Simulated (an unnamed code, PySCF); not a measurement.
# C4H8BF2N at 3 levels of theory: results, times and hardware

C4H8BF2N (SMILES CN=CCCB(F)F) has 16 atoms, and is taken here as neutral and with spin multiplicity 1. An NMR calculation at the PBE0/pcSseg-1 level (176 basis functions) took 39 s in PySCF, on 1 thread of an Arm Neoverse N1.

Neighbour distances include: B–F 1.32 Å, C–N 1.27 to 1.44 Å, C–C 1.51 to 1.52 Å, B–C 1.56 Å. NMR calculations, run with PySCF 2.14.0 (with in-house routines). Settings: pcSseg-1 (176 functions); density fitting. Each one ran with 1 thread of an Arm Neoverse N1.
- KT2: 48 s; mean C shielding 124.0 ppm, mean H shielding 28.29 ppm, HOMO–LUMO gap 4.30 eV
- PBE0 (continuum solvent, methanol): 39 s; mean C shielding 120.9 ppm, mean H shielding 28.21 ppm, HOMO–LUMO gap 6.88 eV

No ratio is drawn from the two times, since the runs differ in settings.

Another geometry was used too. Neighbour distances include: B–F 1.32 Å, C–N 1.26 to 1.44 Å, C–C 1.50 to 1.53 Å, B–C 1.58 Å. Single point, computed with the unnamed code. Settings: def2-SVP (152 functions); no search from other starts. r²SCAN-D4 result: energy −436.07510 hartree.

The r²SCAN-D4/def2-SVP run was launched with `dft run input.yaml --threads 4 --pin off --max-ram 7830MiB --events-out events.jsonl --progress --plain --runs-dir runs`.

Each time is the wall time of a single run on a host shared with other jobs, which makes it rough. The results hold for the settings shown, and need not be converged.
